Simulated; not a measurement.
# GaSiN2H7O at 3 levels of theory: results, times and hardware

GaSiN2H7O (SMILES N[SiH](O)[NH][GaH2]) has 12 atoms, and is taken here as neutral and with spin multiplicity 1. A run at the CCSD(T)/def2-SVP level (127 basis functions) needed 26 s, on 2 threads of an Arm Neoverse V2.

Neighbour distances include: Ga–N 1.83 Å, Si–O 1.67 Å, Si–N 1.71 to 1.74 Å, Ga–H 1.56 Å. Single points, computed with an electronic-structure code. Each run used 2 threads of an Arm Neoverse V2.

| Method | Basis | Energy (hartree) | Correlation energy (hartree) | Wall time | Notes |
| --- | --- | --- | --- | --- | --- |
| MP2 | def2-TZVPP (281 functions) | −2401.27342 | −1.02339 | 11 s | 17 frozen orbitals |
| CCSD(T) | def2-SVP (127 functions) | −2400.55172 | −0.89643 | 26 s | 17 frozen orbitals |

No cost ratio is given, since the runs differ in settings.

Another geometry was used too. Neighbour distances include: Ga–N 1.82 Å, Si–O 1.63 Å, Si–N 1.71 to 1.75 Å, Ga–H 1.56 Å. Single point, run with an electronic-structure code. Settings: def2-SVP (127 functions); no search from other starts. r²SCAN-D4 took 3.6 s on 2 threads of an Arm Neoverse V2. Result: energy −2402.77782 hartree, HOMO–LUMO gap 4.47 eV.

The CCSD(T)/def2-SVP run was launched with `dft run input.yaml --threads 2 --pin off --max-ram 6090MiB --events-out events.jsonl --progress --plain --runs-dir runs`.

Times are wall-clock times, each measured once on a shared host, where other jobs can slow it. The program was a development build of December 2026, and later builds may differ in speed. Unless noted, its times include a search for a lower state from other starts. Results belong to these settings; their convergence is not shown here.
